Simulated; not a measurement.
# Timings for C3H9InS3: LDA, CCSD(T) and more

C3H9InS3 (SMILES C[S][In]([S]C)[S]C) has 16 atoms, and is taken here as neutral and with spin multiplicity 1. A run at the CCSD(T)/def2-TZVPP level (395 basis functions) took 41 s, on one NVIDIA H100 GPU and 2 threads of an AMD EPYC 7R13 (Zen 3). Every run below took under a minute.

Neighbour distances: In–S 2.37 Å, C–S 1.82 Å, C–H 1.09 Å. Single points, run with an electronic-structure code. Settings: core potential. Hardware for each run: one NVIDIA H100 GPU and 2 threads of an AMD EPYC 7R13 (Zen 3).

| Method | Basis | Energy (hartree) | Correlation energy (hartree) | HOMO–LUMO gap (eV) | Wall time | Notes |
| --- | --- | --- | --- | --- | --- | --- |
| LDA | def2-TZVPP (395 functions) | −1499.05951 | – | 3.39 | 6.0 s |  |
| BLYP-D4 | def2-TZVPP (395 functions) | −1504.53192 | – | 3.46 | 7.0 s |  |
| B97M-V | def2-TZVPP (395 functions) | −1504.32840 | – | 4.08 | 5.5 s |  |
| r²SCAN-D4 | def2-TZVPP (395 functions) | −1504.54787 | – | 4.01 | 7.5 s | also forces |
| HSE06-D4 | def2-TZVPP (395 functions) | −1504.04689 | – | 4.81 | 3.6 s |  |
| PBE0-D4 | def2-TZVPP (395 functions) | −1504.07837 | – | 5.57 | 7.5 s |  |
| r²SCAN0-D4 | def2-TZVPP (395 functions) | −1504.49179 | – | 5.85 | 4.1 s |  |
| PBE-QIDH | def2-TZVPP (395 functions) | −1503.58800 | – | – | 8.0 s | 22 frozen orbitals |
| MP2 | def2-QZVPP (733 functions) | −1502.47507 | −1.61126 | – | 17 s | 22 frozen orbitals |
| RPA@PBE | def2-TZVPP (395 functions) | −1502.91207 | −2.18256 | – | 14 s | 22 frozen orbitals |
| CCSD(T) | def2-TZVPP (395 functions) | −1502.29539 | −1.47186 | – | 41 s | 22 frozen orbitals |

No ratio to LDA/def2-TZVPP is drawn for the higher levels, because of different settings or a GPU on a shared host.

The CCSD(T)/def2-TZVPP run was launched with `dft run in.yaml --threads 2 --pin off --events-out ev --progress --plain --max-ram 32768MiB --backend cuda --devices 0, --max-vram 18GiB`.

Times are wall-clock times, each measured once on a shared host, where other jobs can slow it. Other jobs may have used the GPU too. The times of the program are those of a development build of December 2026. Unless noted, its times include a search for a lower state from other starts. Results belong to these settings; their convergence is not shown here.
